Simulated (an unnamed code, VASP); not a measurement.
The cost of calculations on LaPtBr5

The system is a crystal of composition LaPtBr5. A relaxation of cell and atoms at the r²SCAN+rVV10 level (7 atoms, 4×4×4 k mesh) took 47 min in VASP, with 1 MPI rank on an Intel Xeon.

Starting cell: 7 atoms, space group P4/mmm, edges of 5.219, 5.219 and 6.675 Å, angles of 90°, 25.97 Å³ per atom. Relaxation of cell and atoms, run with VASP 6.6.1. Settings: plane waves to 550 eV with PAW (Br, La, Pt); a 4×4×4 k mesh; no spin polarisation. r²SCAN+rVV10 took 47 min with 1 MPI rank on an Intel Xeon. Result: relaxed volume 27.15 Å³/atom, no gap.

The time of r²SCAN+rVV10 includes a first relaxation with PBE, which took 11 min.

Starting cell: 7 atoms, space group P4/mmm, edges of 5.028, 5.028 and 8.761 Å, angles of 90°, 31.64 Å³ per atom. Relaxation of cell and atoms, run with the unnamed code. Further output: fields on a grid. Settings: plane waves to 420 eV with PAW; a 4×4×4 k mesh; no spin polarisation; PBEsol. Result: relaxed volume 25.97 Å³/atom, no gap.

Each step of the r²SCAN+rVV10 run was launched with:
    mpirun -np 1 vasp_std > vasp.out

Each time is the wall time of a single run on a shared host, where other jobs can slow it. The results hold for the settings shown, and need not be converged.
